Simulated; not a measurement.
# What PBE and CCSD(T) cost for CH4FGaGe

CH4FGaGe has 8 atoms, and is taken here as neutral and with spin multiplicity 1. A run at the CCSD(T)/def2-TZVPP level (214 basis functions) needed 2.5 min, on 4 threads of an Arm Neoverse V1. Every run below took under five minutes.

Neighbour distances include: Ga–Ge 2.78 Å, Ge–C 2.07 Å, C–F 1.39 Å, Ge–H 1.68 Å. Single points, computed with an electronic-structure code. Each run used 4 threads of an Arm Neoverse V1.

| Method | Basis | Energy (hartree) | Correlation energy (hartree) | HOMO–LUMO gap (eV) | Dipole (D) | Wall time | Notes |
| --- | --- | --- | --- | --- | --- | --- | --- |
| PBE-D4 | def2-TZVPP (214 functions) | −4141.49197 | – | 3.01 | 2.16 | 2.7 s | also forces |
| r²SCAN-D4 | def2-TZVPP (214 functions) | −4142.14790 | – | 3.34 | 2.23 | 6.0 s | also forces |
| PBE0-D4 | def2-TZVPP (214 functions) | −4141.58047 | – | 4.60 | – | 3.6 s |  |
| ωB97M-V | def2-TZVPP (214 functions) | −4141.96534 | – | 8.30 | 2.48 | 13 s | also forces |
| ωB97X-V | def2-TZVPP (214 functions) | −4141.81224 | – | 8.50 | – | 9.0 s |  |
| B2PLYP | def2-TZVPP (214 functions) | −4141.40712 | – | – | – | 6.0 s | 20 frozen orbitals |
| MP2 | def2-QZVPP (412 functions) | −4139.78488 | −1.44287 | – | – | 22 s | 20 frozen orbitals |
| CCSD(T) | def2-TZVPP (214 functions) | −4139.20293 | −0.94872 | – | – | 2.5 min | 20 frozen orbitals |

On like hardware and at like settings, r²SCAN-D4/def2-TZVPP took about 2.3 times as long as PBE-D4/def2-TZVPP, and ωB97M-V/def2-TZVPP about 4.9 times. No ratio to PBE-D4/def2-TZVPP is drawn for the other higher levels, since the runs differ in settings.

The CCSD(T)/def2-TZVPP run was launched with `dft run in.yaml --threads 4 --pin off --events-out ev --progress --plain --max-ram 10444MiB`.

Times are wall-clock times, each measured once on a shared host, where other jobs can slow it. The times of the program are those of a development build of December 2026. Unless noted, its times include a search for a lower state from other starts. The results hold for the settings shown, and need not be converged.
